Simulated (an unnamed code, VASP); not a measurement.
Timings for GeS: PBE, G₀W₀@PBE and more

The system is a crystal of composition GeS. A run at the G₀W₀@PBE level (8 atoms, 2×4×4 k mesh) finished in 45 s in the unnamed code, on one NVIDIA H100 GPU and 2 threads of an AMD EPYC 7R13 (Zen 3).

Cell: 8 atoms, space group Pnma, edges of 10.481, 3.646 and 4.299 Å, angles of 90°, 20.54 Å³ per atom. Single points, run with the unnamed code. Settings: no spin polarisation.

Method      Basis        k mesh  Gap (eV)  Pressure (GPa)  Largest force (eV/Å)  Wall time  Hardware                                            Notes
PBE-D3(BJ)  PAW, 420 eV  2×4×4   1.13      2.4             0.092                 3.8 s      2 threads, Intel Xeon at 2.7 GHz                    also forces and stress
r²SCAN      PAW, 500 eV  2×6×4   1.32      1.0             0.157                 12 s       2 threads, Arm Neoverse V1                          also forces and stress
HSE06       PAW, 420 eV  2×6×4   1.71      0.5             0.137                 59 s       1 × NVIDIA H100 + 2 threads, AMD EPYC 7R13 (Zen 3)  also forces, stress and bands on a path
PBE0        PAW, 420 eV  2×6×4   2.39      0.5             0.166                 61 s       1 × NVIDIA H100 + 2 threads, AMD EPYC 7R13 (Zen 3)  also forces, stress and bands on a path
G₀W₀@HSE06  PAW, 420 eV  2×4×4   1.75      –               –                     74 s       1 × NVIDIA H100 + 2 threads, AMD EPYC 7R13 (Zen 3)  373 empty bands; screening to 100 eV; contour deformation
G₀W₀@PBE    PAW, 420 eV  2×4×4   1.58      –               –                     45 s       1 × NVIDIA H100 + 2 threads, AMD EPYC 7R13 (Zen 3)  826 empty bands; screening to 170 eV; contour deformation

No ratio to PBE-D3(BJ) is drawn for the higher levels, since the runs differ in hardware and settings. The 1.75 eV of G₀W₀@HSE06 is a quasiparticle gap; its starting point has 1.71 eV.

The starting cell is the same as above. Relaxations of cell and atoms, computed with VASP 6.6.1. Settings: plane waves to 600 eV with PAW (Ge_d, S); a 4×8×6 k mesh; no spin polarisation. Each run used 2 MPI ranks on an Intel Xeon Platinum 8488C (Sapphire Rapids).

Method      Relaxed volume (Å³/atom)  Gap (eV)
PBE-D3(BJ)  21.35                     1.23
r²SCAN      22.09                     1.36

The cell relaxes to 22.09 Å³ per atom with r²SCAN, against 21.35 with PBE-D3(BJ).

The r²SCAN (VASP) run was launched with:
    mpirun -np 2 vasp_std > vasp.out

Times are wall-clock times, each measured once on a host shared with other jobs, which makes it rough. Other jobs may have used the GPU too. The unnamed code was a development build of December 2026, and later builds may differ in speed. Gaps are read on the k mesh, which can miss the band edges. The results hold for the settings shown, and need not be converged.
